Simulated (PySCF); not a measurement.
# What BLYP and ωB97X cost for C5H8F3O2

C5H8F3O2 (SMILES CCCOC([O-])C(F)(F)F) has 18 atoms, and is taken here with a charge of −1 and with spin multiplicity 1. A run at the ωB97X-D3(BJ)/ma-def2-SVP level (220 basis functions) finished in 13 s in PySCF, on 1 thread of an Intel Xeon 6975P-C (Granite Rapids). Every run below took under a minute.

Neighbour distances: C–F 1.34 to 1.35 Å, C–O 1.28 to 1.51 Å, C–C 1.52 to 1.56 Å, C–H 1.10 to 1.13 Å. Single points, run with PySCF 2.14.0 (with in-house routines). Settings: density fitting. Hardware for each run: 1 thread of an Intel Xeon 6975P-C (Granite Rapids).

| Method | Basis | Energy (hartree) | HOMO–LUMO gap (eV) | Wall time | Notes |
| --- | --- | --- | --- | --- | --- |
| BLYP-D3(BJ) | 6-311+G** (268 functions) | −645.44946 | 2.34 | 35 s |  |
| ωB97X-D3(BJ) | ma-def2-SVP (220 functions) | −645.14150 | 10.40 | 13 s | continuum solvent, dichloromethane |

No cost ratio is given, since the runs differ in settings. The highest filled level lies above zero in at least one run, where the extra charge is then held only by the finite basis.

Times are wall-clock times, each measured once on a shared host, where other jobs can slow it. Results belong to these settings; their convergence is not shown here.
